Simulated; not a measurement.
Timings for C4H11NbS3: PBE, HSE06 and more

C4H11NbS3 has 19 atoms, and is taken here with a charge of +1 and with spin multiplicity 2. A run at the HSE06-D4/def2-TZVP level (341 basis functions) took 15 s, on one NVIDIA H100 GPU and 2 threads of an AMD EPYC 7R13 (Zen 3), building on an earlier run. Every run below took under a minute.

Neighbour distances include: Nb–S 2.36 to 2.37 Å, Nb–C 1.90 Å, C–S 1.84 to 1.85 Å, Nb–H 2.22 Å. Single points, computed with an electronic-structure code. Settings: def2-TZVP (341 functions); unrestricted; no search from other starts; core potential. Hardware for each run: one NVIDIA H100 GPU and 2 threads of an AMD EPYC 7R13 (Zen 3).

Method    Energy (hartree)  Wall time  Notes
PBE-D4    −1409.81056       13 s       started from an earlier run
HSE06-D4  −1409.83900       15 s       started from an earlier run
PBE0-D4   −1409.87171       12 s

No ratio to PBE-D4 is drawn for HSE06-D4 or PBE0-D4, because of different settings or a start from an earlier run.

The HSE06-D4 run was launched with:
    dft run in.yaml --threads 2 --pin off --events-out ev --progress --plain --max-ram 32768MiB --backend cuda --devices 0, --max-vram 18GiB

Each time is the wall time of a single run on a host shared with other jobs, which makes it rough. Other jobs may have used the GPU too. The times of the program are those of a development build of December 2026. The results hold for the settings shown, and need not be converged.
